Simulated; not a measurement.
Timings for CH3OSSi: PBE, CCSD(T) and more

CH3OSSi has 7 atoms, and is taken here with a charge of −1 and with spin multiplicity 1. A run at the CCSD(T)/def2-TZVPPD level (227 basis functions) finished in 1.9 min, on 2 threads of an Arm Neoverse V2. Every run below took under five minutes.

Neighbour distances include: Si–S 2.00 Å, Si–O 1.68 Å, Si–C 1.72 Å, O–H 0.96 Å. Single points, run with an electronic-structure code. Settings: def2-TZVPPD (227 functions). Each one ran with 2 threads of an Arm Neoverse V2.

Method     Energy (hartree)  Correlation energy (hartree)  HOMO–LUMO gap (eV)  Wall time  Notes
PBE-D4     −802.55960        –                             –                   3.4 s
r²SCAN-D4  −802.89350        –                             –                   7.5 s
B3LYP-D4   −803.05511        –                             –                   4.4 s
PBE0-D4    −802.61883        –                             4.11                4.5 s
ωB97M-V    −802.92495        –                             –                   14 s
CCSD(T)    −801.87287        −0.77280                      –                   1.9 min    12 frozen orbitals

On like hardware and at like settings, r²SCAN-D4 took about 2.2 times as long as PBE-D4, ωB97M-V about 4.2 times and CCSD(T) about 34 times.

The CCSD(T) run was launched with:
    dft run in.yaml --threads 2 --pin off --events-out ev --progress --plain --max-ram 4352MiB

Each time is the wall time of a single run on a shared host, where other jobs can slow it. The program was a development build of December 2026, and later builds may differ in speed. Unless noted, its times include a search for a lower state from other starts. The results hold for the settings shown, and need not be converged.
